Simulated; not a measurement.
What PBE and PBE0 cost for C4H2Li2

C4H2Li2 has 8 atoms, and is taken here with a charge of −1 and with spin multiplicity 2. A run at the PBE0-D4/def2-TZVPD level (200 basis functions) took 3.7 s, on 4 threads of an Arm Neoverse V2, building on an earlier run. Every run below took under ten seconds.

Neighbour distances: C–C 1.23 Å, Li–C 2.03 to 2.09 Å, Li–Li 2.43 Å, C–H 1.08 Å. Single points, computed with an electronic-structure code. Settings: def2-TZVPD (200 functions); unrestricted; no search from other starts; started from an earlier run. Each one ran with 4 threads of an Arm Neoverse V2.

Method     Energy (hartree)  Wall time
PBE-D4     −168.40402        2.8 s
r²SCAN-D4  −168.54269        5.0 s
PBE0-D4    −168.41440        3.7 s

No ratio to PBE-D4 is drawn for r²SCAN-D4 or PBE0-D4, because of a start from an earlier run. The highest filled level lies above zero in at least one run, where the extra charge is then held only by the finite basis.

The PBE0-D4 run was launched with:
    dft run in.yaml --threads 4 --pin off --events-out ev --progress --plain --max-ram 3916MiB

Each time is the wall time of a single run on a shared host, where other jobs can slow it. The program was a development build of December 2026, and later builds may differ in speed. Results belong to these settings; their convergence is not shown here.
